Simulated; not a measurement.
# SnSiH3OF at 11 levels of theory: results, times and hardware

SnSiH3OF (SMILES F[SiH]1[O][SnH2]1) has 7 atoms, and is taken here as neutral and with spin multiplicity 1. A run at the CCSD(T)/def2-TZVPP level (196 basis functions) needed 2.1 min, on 2 threads of an Arm Neoverse V2. Every run below took under five minutes.

Neighbour distances include: Sn–Si 2.46 Å, Sn–O 2.16 Å, Si–F 1.59 Å, Si–O 1.60 Å. Single points, run with an electronic-structure code. Settings: core potential. Hardware for each run: 2 threads of an Arm Neoverse V2.

| Method | Basis | Energy (hartree) | Correlation energy (hartree) | HOMO–LUMO gap (eV) | Dipole (D) | Wall time | Notes |
| --- | --- | --- | --- | --- | --- | --- | --- |
| BLYP-D4 | def2-TZVPP (196 functions) | −680.76617 | – | 3.33 | – | 2.6 s |  |
| revPBE-D4 | def2-TZVPP (196 functions) | −680.76560 | – | 3.40 | – | 2.3 s |  |
| B97M-V | def2-TZVPP (196 functions) | −680.69885 | – | 3.68 | – | 9.5 s |  |
| r²SCAN-D4 | def2-TZVPP (196 functions) | −680.80879 | – | 3.77 | 2.16 | 5.5 s | also forces |
| HSE06-D4 | def2-TZVPP (196 functions) | −680.52041 | – | 4.37 | – | 3.4 s |  |
| PBE0-D4 | def2-TZVPP (196 functions) | −680.53611 | – | 5.12 | – | 3.0 s |  |
| ωB97X-V | def2-TZVPP (196 functions) | −680.69855 | – | 9.14 | – | 9.5 s |  |
| B2PLYP | def2-TZVPP (196 functions) | −680.39817 | – | – | – | 6.5 s | 11 frozen orbitals |
| MP2 | def2-QZVPP (356 functions) | −679.70604 | −1.19758 | – | – | 17 s | 11 frozen orbitals |
| RPA@PBE | def2-TZVPP (196 functions) | −679.83104 | −1.41290 | – | – | 6.5 s | 11 frozen orbitals |
| CCSD(T) | def2-TZVPP (196 functions) | −679.46108 | −0.97295 | – | – | 2.1 min | 11 frozen orbitals |

With matching settings and hardware, B2PLYP/def2-TZVPP took about 2.5 times as long as BLYP-D4/def2-TZVPP, RPA@PBE/def2-TZVPP about 2.5 times and CCSD(T)/def2-TZVPP about 50 times. No ratio to BLYP-D4/def2-TZVPP is drawn for r²SCAN-D4/def2-TZVPP or MP2/def2-QZVPP, since the runs differ in settings.

The CCSD(T)/def2-TZVPP run was launched with `dft run in.yaml --threads 2 --pin off --events-out ev --progress --plain --max-ram 4352MiB`.

Each time is the wall time of a single run on a shared host, where other jobs can slow it. The program was a development build of December 2026, and later builds may differ in speed. Unless noted, its times include a search for a lower state from other starts. The results hold for the settings shown, and need not be converged.
